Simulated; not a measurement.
# Sn31SiO63 at 3 levels of theory: results, times and hardware

The system is a supercell of composition Sn31SiO63 with a charge of +2 per cell. A run at the HSE06 level (95 atoms, 1×1×1 k mesh) finished in 11 s, on one NVIDIA H100 GPU and 4 threads of an AMD EPYC 7R13 (Zen 3).

Cell: 95 atoms, edges of 11.626, 11.626 and 13.654 Å, angles of 54°, 54° and 71.9°, 12.71 Å³ per atom. Single points with forces, computed with an electronic-structure code. Settings: no spin polarisation. Hardware for each run: one NVIDIA H100 GPU and 4 threads of an AMD EPYC 7R13 (Zen 3).
- PBE (plane waves to 420 eV with PAW (an earlier set); 1×1×1 shifted mesh): 2.0 s; gap 1.10 eV, largest force 0.047 eV/Å
- r²SCAN (plane waves to 500 eV with PAW (an earlier set); 1×1×1 mesh): 2.4 s; gap 1.14 eV, largest force 0.204 eV/Å
- HSE06 (plane waves to 420 eV with PAW (an earlier set); 1×1×1 mesh): 11 s; gap 2.20 eV, largest force 0.370 eV/Å

No ratio to PBE is drawn for r²SCAN or HSE06, since the runs differ in settings.

Each time is the wall time of a single run on a host shared with other jobs, which makes it rough. Other jobs may have used the GPU too. The times of the program are those of a development build of December 2026. Gaps lie between the cell's highest filled and lowest empty level on the k mesh. The results hold for the settings shown, and need not be converged.
